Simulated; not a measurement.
# How long does PBE0 take for Ge3S6?

Ge3S6 has 9 atoms, and is taken here with a charge of +1 and with spin multiplicity 2. A run at the PBE0-D4/def2-TZVP level (366 basis functions) finished in 64 s, on 4 threads of an Arm Neoverse V1. Every run below took under five minutes.

Neighbour distances: Ge–S 2.02 to 2.21 Å. Single points, computed with an electronic-structure code. Settings: def2-TZVP (366 functions); unrestricted; no search from other starts. Each one ran with 4 threads of an Arm Neoverse V1.

| Method | Energy (hartree) | Wall time | Notes |
| --- | --- | --- | --- |
| PBE-D4 | −8618.24640 | 21 s | started from an earlier run |
| PBE0-D4 | −8618.54868 | 64 s |  |

No ratio is drawn from the two times, since the runs differ in settings.

The PBE0-D4 run was launched with `dft run in.yaml --threads 4 --pin off --events-out ev --progress --plain --max-ram 6963MiB`.

Each time is the wall time of a single run on a host shared with other jobs, which makes it rough. The times of the program are those of a development build of December 2026. Results belong to these settings; their convergence is not shown here.
